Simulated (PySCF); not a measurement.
# What PBE and PBE0 cost for C3HFNO3S

C3HFNO3S (SMILES N#CC(=CF)S(=O)(=O)[O-]) has 10 atoms, and is taken here with a charge of −1 and with spin multiplicity 1. A TDDFT calculation at the PBE0/def2-SVPD level (207 basis functions) needed 38 s in PySCF, on 1 thread of an Arm Neoverse V1. Every run below took under a minute.

Neighbour distances include: S–O 1.45 Å, C–S 1.86 Å, C–F 1.36 Å, C–N 1.15 Å. TDDFT calculations with polarisability, computed with PySCF 2.14.0 (with in-house routines). Settings: density fitting. Each run used 1 thread of an Arm Neoverse V1.
- PBE (IGLO-II, 217 functions; 1 singlet and 2 triplets): 36 s; lowest singlet excitation 2.84 eV, HOMO–LUMO gap 2.83 eV
- PBE0 (def2-SVPD, 207 functions; 6 singlets and 2 triplets): 38 s; lowest singlet excitation 4.32 eV, HOMO–LUMO gap 5.43 eV

No ratio is drawn from the two times, since the runs differ in settings.

Times are wall-clock times, each measured once on a shared host, where other jobs can slow it. The results hold for the settings shown, and need not be converged.
